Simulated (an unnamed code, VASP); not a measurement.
ScAl3N4 at 4 levels of theory: results, times and hardware

The system is a crystal of composition ScAl3N4. A run at the HSE06 level (8 atoms, 4×4×4 k mesh) took 47 s in the unnamed code, on one NVIDIA H100 GPU and 2 threads of an AMD EPYC 7R13 (Zen 3).

Cell: 8 atoms, space group Pm, edges of 5.043, 3.202 and 5.608 Å, angles of 90°, 89.7° and 90°, 11.32 Å³ per atom. Single points with forces, stress and bands on a path, computed with the unnamed code. Settings: no spin polarisation.

Method  Basis        k mesh  Gap (eV)  Pressure (GPa)  Largest force (eV/Å)  Wall time  Hardware
PBE     PAW, 420 eV  6×8×4   3.60      3.6             0.134                 9.5 s      2 threads, AMD EPYC 7R13 (Zen 3)
r²SCAN  PAW, 500 eV  6×8×4   4.15      0.0             0.002                 17 s       2 threads, AMD EPYC 7R13 (Zen 3)
HSE06   PAW, 420 eV  4×4×4   4.94      −0.6            0.124                 47 s       1 × NVIDIA H100 + 2 threads, AMD EPYC 7R13 (Zen 3)
PBE0    PAW, 420 eV  4×4×4   5.67      −0.7            0.123                 62 s       1 × NVIDIA H100 + 2 threads, AMD EPYC 7R13 (Zen 3)

No ratio to PBE is drawn for r²SCAN, HSE06 or PBE0, since the runs differ in hardware or settings.

Starting cell: 8 atoms, space group Pm, edges of 5.081, 3.223 and 5.642 Å, angles of 90°, 89.7° and 90°, 11.55 Å³ per atom. Relaxation of cell and atoms, computed with VASP 6.6.1. Settings: plane waves to 660 eV with PAW (Al, N, Sc_sv); a 4×8×4 k mesh; no spin polarisation; r²SCAN. Result: relaxed volume 11.33 Å³/atom, gap 4.15 eV.

r²SCAN includes a first relaxation with PBE.

Each step of the r²SCAN (VASP) run was launched with:
    mpirun -np 1 vasp_std > vasp.out

Times are wall-clock times, each measured once on a shared host, where other jobs can slow it. Other jobs may have used the GPU too. The unnamed code was a development build of December 2026, and later builds may differ in speed. Gaps are read on the k mesh, which can miss the band edges. Results belong to these settings; their convergence is not shown here.
